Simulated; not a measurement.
# How long does HSE06 take for InSn7O15?

The system is a supercell of composition InSn7O15 with a charge of +1 per cell. A run at the HSE06 level (23 atoms, 1×1×1 shifted k mesh) finished in 15 s, on 8 threads of an Arm Neoverse V2, building on an earlier run. Every run below took under a minute.

Cell: 23 atoms, edges of 6.827, 6.827 and 6.476 Å, angles of 90°, 13.12 Å³ per atom. Single points with forces, computed with an electronic-structure code. Settings: a 1×1×1 shifted k mesh; no spin polarisation. Each one ran with 8 threads of an Arm Neoverse V2.
- PBE (plane waves to 550 eV with PAW (an earlier set)): 2.3 s; gap 2.09 eV, largest force 0.008 eV/Å
- r²SCAN (plane waves to 500 eV with PAW (an earlier set)): 3.1 s; gap 2.53 eV, largest force 0.236 eV/Å
- HSE06 (plane waves to 420 eV with PAW (an earlier set); started from an earlier run; also populations and analysis of states): 15 s; gap 3.66 eV, largest force 0.477 eV/Å

No ratio to PBE is drawn for r²SCAN or HSE06, since the runs differ in settings.

The HSE06 run was launched with `dft run input.yaml --threads 8 --pin off --max-ram 19783MiB --backend cpu --events-out ev --progress --plain --runs-dir out`.

Each time is the wall time of a single run on a host shared with other jobs, which makes it rough. The program was a development build of December 2026, and later builds may differ in speed. Gaps lie between the cell's highest filled and lowest empty level on the k mesh. The 1×1×1 mesh is coarse, and a denser one would cost more. Results belong to these settings; their convergence is not shown here.
